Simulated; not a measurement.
# C24H14S5: results and run times by method

C24H14S5 has 43 atoms, and is taken here with a charge of −1 and with spin multiplicity 2. A run at the B3LYP-D4/def2-TZVP level (1013 basis functions) took 15 s, on one NVIDIA H100 GPU and 2 threads of an AMD EPYC 7R13 (Zen 3), building on an earlier run. Every run below took under a minute.

Neighbour distances: C–S 1.73 to 1.76 Å, C–C 1.38 to 1.45 Å, S–H 1.37 Å, C–H 1.10 Å. Single points, computed with an electronic-structure code. Settings: def2-TZVP (1013 functions); unrestricted; no search from other starts; density fitting. Hardware for each run: one NVIDIA H100 GPU and 2 threads of an AMD EPYC 7R13 (Zen 3).

| Method | Energy (hartree) | Wall time | Notes |
| --- | --- | --- | --- |
| PBE-D4 | −2912.47219 | 12 s | started from an earlier run |
| B3LYP-D4 | −2914.58020 | 15 s | started from an earlier run |
| PBE0-D4 | −2912.66958 | 22 s |  |

No ratio to PBE-D4 is drawn for B3LYP-D4 or PBE0-D4, because of different settings or a start from an earlier run.

The B3LYP-D4 run was launched with `dft run in.yaml --threads 2 --pin off --events-out ev --progress --plain --max-ram 22528MiB --backend cuda --devices 0, --max-vram 18GiB`.

Each time is the wall time of a single run on a shared host, where other jobs can slow it. Other jobs may have used the GPU too. The program was a development build of December 2026, and later builds may differ in speed. Results belong to these settings; their convergence is not shown here.
